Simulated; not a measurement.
Timings for C5H8O: r²SCAN, CCSD(T) and more

C5H8O (SMILES CC(C)C=C=O) has 14 atoms, and is taken here as neutral and with spin multiplicity 1. A run at the CCSD(T)/def2-SVP level (124 basis functions) finished in 20 s, on 2 threads of an Intel Xeon at 2.7 GHz. Every run below took under a minute.

Neighbour distances: C–O 1.16 Å, C–C 1.32 to 1.53 Å, C–H 1.09 to 1.11 Å. Single points, run with an electronic-structure code. Each one ran with 2 threads of an Intel Xeon at 2.7 GHz.

Method   Basis                       Energy (hartree)  Correlation energy (hartree)  Wall time  Notes
MP2      def2-TZVPP (298 functions)  −269.99723        −1.06244                      10 s       6 frozen orbitals
CCSD(T)  def2-SVP (124 functions)    −269.58219        −0.95330                      20 s       6 frozen orbitals

No ratio is drawn from the two times, since the runs differ in settings.

Another geometry was used too. Neighbour distances: C–O 1.17 Å, C–C 1.29 to 1.53 Å, C–H 1.08 to 1.09 Å. Single point, run with an electronic-structure code. Settings: def2-SVP (124 functions); no search from other starts. r²SCAN-D4 took 1.7 s on 2 threads of an Intel Xeon at 2.7 GHz. Result: energy −270.18175 hartree.

The CCSD(T)/def2-SVP run was launched with:
    dft run input.yaml --threads 2 --pin off --max-ram 4350MiB --events-out events.jsonl --progress --plain --runs-dir runs

Times are wall-clock times, each measured once on a host shared with other jobs, which makes it rough. The times of the program are those of a development build of December 2026. Unless noted, its times include a search for a lower state from other starts. The results hold for the settings shown, and need not be converged.
